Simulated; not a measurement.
# Sn2H2 at 9 levels of theory: results, times and hardware

Sn2H2 has 4 atoms, and is taken here with a charge of −1 and with spin multiplicity 4, which need not be its ground state. A run at the CCSD(T)/def2-TZVPPD level (146 basis functions) took 32 s, on 4 threads of an Arm Neoverse V2, building on an earlier run.

Neighbour distances: Sn–Sn 3.00 Å, Sn–H 1.82 Å. Single points, computed with an electronic-structure code. Settings: unrestricted; no search from other starts. Each run used 4 threads of an Arm Neoverse V2.

| Method | Basis | Energy (hartree) | Correlation energy (hartree) | Wall time | Notes |
| --- | --- | --- | --- | --- | --- |
| PBE-D4 | def2-TZVPD (130 functions) | −429.80947 | – | 1.5 s | core potential; started from an earlier run |
| r²SCAN-D4 | def2-TZVPD (130 functions) | −429.97704 | – | 3.6 s | core potential; started from an earlier run |
| HF | STO-3G (56 functions) | −11927.51927 | – | 0.55 s |  |
| B3LYP-D4 | def2-TZVPD (130 functions) | −429.97229 | – | 2.4 s | core potential; started from an earlier run |
| HSE06-D4 | def2-TZVPD (130 functions) | −429.82355 | – | 2.2 s | core potential; started from an earlier run |
| PBE0-D4 | def2-TZVPD (130 functions) | −429.82656 | – | 2.1 s | core potential; started from an earlier run |
| MP2 | def2-TZVPD (130 functions) | −428.49054 | −0.60725 | 1.4 s | 8 frozen orbitals; core potential; started from an earlier run |
| RPA@PBE | def2-TZVPD (130 functions) | −428.72705 | −0.87993 | 3.3 s | 8 frozen orbitals; core potential; started from an earlier run |
| CCSD(T) | def2-TZVPPD (146 functions) | −428.51904 | −0.63540 | 32 s | 8 frozen orbitals; core potential; started from an earlier run |

No ratio to PBE-D4/def2-TZVPD is drawn for the higher levels, because of different settings or a start from an earlier run. The highest filled level lies above zero in at least one run, where the extra charge is then held only by the finite basis.

The CCSD(T)/def2-TZVPPD run was launched with `dft run in.yaml --threads 4 --pin off --events-out ev --progress --plain --max-ram 3916MiB`.

Each time is the wall time of a single run on a shared host, where other jobs can slow it. The program was a development build of December 2026, and later builds may differ in speed. The results hold for the settings shown, and need not be converged.
